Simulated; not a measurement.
# The cost of calculations on C2H4ClN

C2H4ClN (SMILES N=CCCl) has 8 atoms, and is taken here as neutral and with spin multiplicity 3, which need not be its ground state. A run at the HSE06/6-31G* level (68 basis functions) needed 7.5 s, on 2 threads of an Arm Neoverse V1.

Neighbour distances include: C–Cl 1.77 Å, C–N 1.26 Å, C–C 1.50 Å, N–H 1.02 Å. Single point with forces, computed with an electronic-structure code. Settings: def2-TZVPD (193 functions); unrestricted. revPBE-D4 took 16 s on 2 threads of an Arm Neoverse V1. Result: energy −593.34260 hartree, dipole 0.98 D.

Another geometry was used too. Neighbour distances include: C–Cl 1.54 Å, C–N 1.30 Å, C–C 1.69 Å, N–H 1.11 Å. No bond of normal length joins C2H3ClN and H, which come within 1.44 Å. The geometry need not be a minimum. Single point with forces, computed with an electronic-structure code. Settings: 6-31G* (68 functions); unrestricted. HSE06 took 7.5 s on 2 threads of an Arm Neoverse V1. Result: energy −592.91257 hartree, dipole 1.79 D.

The HSE06/6-31G* run was launched with `dft run in.yaml --threads 2 --pin off --events-out ev --progress --plain --max-ram 4352MiB`.

Times are wall-clock times, each measured once on a host shared with other jobs, which makes it rough. The program was a development build of December 2026, and later builds may differ in speed. Unless noted, its times include a search for a lower state from other starts. Results belong to these settings; their convergence is not shown here.
